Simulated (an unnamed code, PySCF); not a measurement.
# The cost of calculations on C4H12BNS

C4H12BNS (SMILES CBNCCSC) has 19 atoms, and is taken here as neutral and with spin multiplicity 1.

Neighbour distances include: C–S 1.81 to 1.82 Å, C–N 1.44 Å, C–C 1.53 Å, B–N 1.38 Å. Single points, computed with the unnamed code. Each run used 4 threads of an Arm Neoverse V2.

| Method | Basis | Energy (hartree) | Wall time | Notes |
| --- | --- | --- | --- | --- |
| r²SCAN-D4 | def2-SVP (162 functions) | −637.00614 | 2.5 s | no search from other starts |
| HF | STO-3G (51 functions) | −627.97192 | 0.25 s |  |

No ratio is drawn from the two times, since the runs differ in settings.

Another geometry was used too. Neighbour distances include: C–S 1.82 to 1.83 Å, C–N 1.44 Å, B–N 1.38 Å, C–C 1.53 Å. NMR calculation with field gradients, computed with PySCF 2.14.0 (with in-house routines). Settings: pcSseg-1 (186 functions); density fitting; PBE0. Result: mean C shielding 154.0 ppm, mean H shielding 29.22 ppm, HOMO–LUMO gap 7.15 eV.

The r²SCAN-D4/def2-SVP run was launched with `dft run input.yaml --threads 4 --pin off --max-ram 7830MiB --events-out events.jsonl --progress --plain --runs-dir runs`.

Each time is the wall time of a single run on a host shared with other jobs, which makes it rough. The unnamed code was a development build of December 2026, and later builds may differ in speed. Unless noted, its times include a search for a lower state from other starts. The results hold for the settings shown, and need not be converged.
